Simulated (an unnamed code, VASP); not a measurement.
# How long does HSE06 take for Mg3CdF8?

The system is a crystal of composition Mg3CdF8. A run at the HSE06 level (12 atoms, 4×4×4 k mesh) needed 44 s in the unnamed code, on one NVIDIA H100 GPU and 2 threads of an AMD EPYC 7R13 (Zen 3).

Cell: 12 atoms, space group Cmmm, edges of 6.204, 6.204 and 3.565 Å, angles of 90°, 90° and 109.9°, 10.75 Å³ per atom. Single points with forces, stress and bands on a path, run with the unnamed code. Settings: no spin polarisation. Hardware for each run: one NVIDIA H100 GPU and 2 threads of an AMD EPYC 7R13 (Zen 3).
- PBE (plane waves to 420 eV with PAW; 4×4×8 mesh): 8.8 s; gap 4.87 eV, pressure 5.3 GPa, largest force 0.074 eV/Å
- r²SCAN (plane waves to 500 eV with PAW; 4×4×8 mesh): 4.5 s; gap 5.61 eV, pressure 0.0 GPa, largest force 0.002 eV/Å
- HSE06 (plane waves to 420 eV with PAW; 4×4×4 mesh; also fields on a grid): 44 s; gap 7.03 eV, pressure 1.1 GPa, largest force 0.007 eV/Å
- PBE0 (plane waves to 420 eV with PAW; 4×4×4 mesh; also fields on a grid): 63 s; gap 7.79 eV, pressure 1.0 GPa, largest force 0.006 eV/Å

No ratio to PBE is drawn for r²SCAN, HSE06 or PBE0, since the runs differ in settings.

Starting cell: 12 atoms, space group Cmmm, edges of 6.301, 6.301 and 3.623 Å, angles of 90°, 90° and 109.9°, 11.27 Å³ per atom. Relaxations of cell and atoms, run with VASP 6.6.1. Settings: a 4×4×6 k mesh; no spin polarisation.
- PBEsol (plane waves to 600 eV with PAW (Cd, F, Mg)): relaxed volume 10.76 Å³/atom, gap 4.65 eV
- r²SCAN (plane waves to 660 eV with PAW (Cd, F, Mg)): relaxed volume 10.68 Å³/atom, gap 5.53 eV

Each step of the r²SCAN (VASP) run was launched with `mpirun -np 4 vasp_std > vasp.out`.

Times are wall-clock times, each measured once on a shared host, where other jobs can slow it. Other jobs may have used the GPU too. The times of the unnamed code are those of a development build of December 2026. Gaps are read on the k mesh, which can miss the band edges. Results belong to these settings; their convergence is not shown here.
